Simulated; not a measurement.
# The cost of calculations on Ta2NbN3

The system is a crystal of composition Ta2NbN3. A relaxation of cell and atoms at the r²SCAN level (12 atoms, 12×12×6 k mesh) took 10 min, on 2 threads of an Arm Neoverse V1.

Starting cell: 12 atoms, space group P3m1, edges of 5.246, 5.246 and 5.809 Å, angles of 90°, 90° and 120°, 11.54 Å³ per atom. Relaxation of cell and atoms, computed with an electronic-structure code. Settings: plane waves to 500 eV with PAW; a 12×12×6 k mesh; no spin polarisation. r²SCAN took 10 min on 2 threads of an Arm Neoverse V1. Result: relaxed volume 11.55 Å³/atom, no gap.

Starting cell: 12 atoms, space group P3m1, edges of 5.208, 5.208 and 5.804 Å, angles of 90°, 90° and 120°, 11.36 Å³ per atom. Relaxation of cell and atoms, computed with an electronic-structure code. Settings: plane waves to 420 eV with PAW; a 12×12×6 k mesh; no spin polarisation. PBEsol took 2.0 min on 2 threads of an Intel Xeon Platinum 8488C (Sapphire Rapids). Result: relaxed volume 11.37 Å³/atom, no gap.

The r²SCAN run was launched with `dft run input.yaml --threads 2 --pin off --max-ram 5120MiB --backend cpu --events-out ev --progress --plain --runs-dir out`.

Each time is the wall time of a single run on a host shared with other jobs, which makes it rough. The program was a development build of December 2026, and later builds may differ in speed. Results belong to these settings; their convergence is not shown here.
